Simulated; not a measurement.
# The cost of calculations on CH4BClN

CH4BClN has 8 atoms, and is taken here as neutral and with spin multiplicity 2. A run at the CCSD(T)/def2-SVP level (80 basis functions) needed 26 s, on 1 thread of an Arm Neoverse N1.

Neighbour distances include: B–Cl 1.77 Å, C–N 1.37 Å, B–N 1.41 Å, N–H 1.02 Å. Single points, run with an electronic-structure code. Settings: def2-SVP (80 functions); unrestricted. Hardware for each run: 1 thread of an Arm Neoverse N1.

| Method | Energy (hartree) | Correlation energy (hartree) | Wall time | Notes |
| --- | --- | --- | --- | --- |
| PBE | −579.75499 | – | 4.8 s |  |
| r²SCAN | −580.00837 | – | 10 s |  |
| HF | −578.63930 | – | 1.6 s |  |
| B3LYP | −580.12812 | – | 6.0 s |  |
| ωB97M-V | −580.02512 | – | 25 s |  |
| MP2 | −579.14089 | −0.50159 | 1.8 s | 8 frozen orbitals |
| CCSD(T) | −579.20071 | −0.56141 | 26 s | 8 frozen orbitals |

No ratio to PBE is drawn for the higher levels, because of different settings or searches for a lower state. MP2 gives 89 % of the correlation energy of CCSD(T).

The CCSD(T) run was launched with `dft run in.yaml --threads 1 --pin off --max-ram 3480MiB --events-out events.jsonl --progress --plain --runs-dir runs`.

Times are wall-clock times, each measured once on a shared host, where other jobs can slow it. The program was a development build of December 2026, and later builds may differ in speed. Unless noted, its times include a search for a lower state from other starts. The results hold for the settings shown, and need not be converged.
